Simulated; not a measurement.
# Timings for NbCl4F: BHLYP and PBE0

NbCl4F has 6 atoms, and is taken here with a charge of −1 and with spin multiplicity 2. A run at the PBE0/def2-SVPD level (165 basis functions) took 29 s, on 2 threads of an Arm Neoverse V2. Every run below took under five minutes.

Neighbour distances: Nb–Cl 2.27 to 2.32 Å, Nb–F 1.86 Å. Single point, run with an electronic-structure code. Settings: def2-SVPD (165 functions); unrestricted; no search from other starts; core potential. PBE0 took 29 s on 2 threads of an Arm Neoverse V2. Result: energy −1996.66530 hartree.

Another geometry was used too. Neighbour distances: Nb–Cl 2.26 to 2.31 Å, Nb–F 1.84 Å. Single point, run with an electronic-structure code. Settings: def2-TZVPD (264 functions); unrestricted; core potential. BHLYP-D3(BJ) took 60 s on 4 threads of an Arm Neoverse V1. Result: energy −1997.99546 hartree.

The PBE0/def2-SVPD run was launched with `dft run input.yaml --threads 2 --pin off --max-ram 5220MiB --events-out events.jsonl --progress --plain --runs-dir runs`.

Each time is the wall time of a single run on a shared host, where other jobs can slow it. The times of the program are those of a development build of December 2026. Unless noted, its times include a search for a lower state from other starts. Results belong to these settings; their convergence is not shown here.
